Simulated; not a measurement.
The cost of calculations on C4H4GeN2O

C4H4GeN2O (SMILES N#Cc1co[c]([GeH3])n1) has 12 atoms, and is taken here as neutral and with spin multiplicity 1. A run at the CCSD(T)/def2-SVP level (150 basis functions) took 2.2 min, on 2 threads of an Intel Xeon at 2.5 GHz (Skylake/Cascade Lake).

Neighbour distances include: Ge–C 1.96 Å, C–O 1.35 to 1.39 Å, C–N 1.17 to 1.39 Å, C–C 1.38 to 1.43 Å. Single points, run with an electronic-structure code. Each run used 2 threads of an Intel Xeon at 2.5 GHz (Skylake/Cascade Lake).

Method   Basis                       Energy (hartree)  Correlation energy (hartree)  Wall time  Notes
MP2      def2-TZVPP (321 functions)  −2414.49429       −1.48853                      44 s       16 frozen orbitals
CCSD(T)  def2-SVP (150 functions)    −2413.66529       −1.31322                      2.2 min    16 frozen orbitals

No cost ratio is given, since the runs differ in settings.

Another geometry was used too. Neighbour distances include: Ge–C 1.93 Å, C–O 1.34 to 1.35 Å, C–N 1.15 to 1.37 Å, C–C 1.37 to 1.41 Å. Single point, run with an electronic-structure code. Settings: def2-SVP (150 functions); no search from other starts. r²SCAN-D4 took 6.0 s on 2 threads of an Intel Xeon at 2.5 GHz (Skylake/Cascade Lake). Result: energy −2415.80676 hartree, HOMO–LUMO gap 4.88 eV.

The CCSD(T)/def2-SVP run was launched with:
    dft run input.yaml --threads 2 --pin off --max-ram 5220MiB --events-out events.jsonl --progress --plain --runs-dir runs

Times are wall-clock times, each measured once on a shared host, where other jobs can slow it. The times of the program are those of a development build of December 2026. Unless noted, its times include a search for a lower state from other starts. Results belong to these settings; their convergence is not shown here.
